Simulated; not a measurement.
# LiAlSi3H8: results and run times by method

LiAlSi3H8 has 13 atoms, and is taken here as neutral and with spin multiplicity 1. A run at the r²SCAN-D4/def2-SVP level (121 basis functions) needed 2.8 s, on 2 threads of an Intel Xeon at 2.7 GHz.

Neighbour distances include: Si–Si 2.33 to 2.37 Å, Al–Si 2.42 Å, Li–Si 2.55 Å, Li–Al 2.78 Å. Single points, run with an electronic-structure code. Hardware for each run: 2 threads of an Intel Xeon at 2.7 GHz.
- r²SCAN-D4 (def2-SVP, 121 functions; no search from other starts): 2.8 s; energy −1122.72289 hartree
- HF (STO-3G, 49 functions): 0.49 s; energy −1107.79327 hartree

No cost ratio is given, since the runs differ in settings.

The r²SCAN-D4/def2-SVP run was launched with `dft run input.yaml --threads 2 --pin off --max-ram 4350MiB --events-out events.jsonl --progress --plain --runs-dir runs`.

Times are wall-clock times, each measured once on a host shared with other jobs, which makes it rough. The program was a development build of December 2026, and later builds may differ in speed. Unless noted, its times include a search for a lower state from other starts. Results belong to these settings; their convergence is not shown here.
